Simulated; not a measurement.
TaBr2 at 2 levels of theory: results, times and hardware

The system is a crystal of composition TaBr2. A run at the r²SCAN level (3 atoms, 12×12×12 k mesh) took 31 s, on 1 thread of an Arm Neoverse V2. Every run below took under a minute.

Cell: 3 atoms, space group R-3m, edges of 8.422 Å, angles of 22.7°, 25.91 Å³ per atom. Single points with forces and stress, run with an electronic-structure code. Settings: a 12×12×12 k mesh; no spin polarisation. Hardware for each run: 1 thread of an Arm Neoverse V2.

Method  Basis        Gap (eV)  Pressure (GPa)  Largest force (eV/Å)  Wall time  Notes
PBE     PAW, 420 eV  none      0.0             0.000                 52 s       also bands on a path, DOS, Bader charges and populations
r²SCAN  PAW, 500 eV  none      −0.9            0.071                 31 s

No ratio is drawn from the two times, since the runs differ in settings.

The r²SCAN run was launched with:
    dft run input.yaml --threads 1 --pin off --max-ram 2560MiB --backend cpu --events-out ev --progress --plain --runs-dir out

Each time is the wall time of a single run on a host shared with other jobs, which makes it rough. The program was a development build of December 2026, and later builds may differ in speed. Results belong to these settings; their convergence is not shown here.
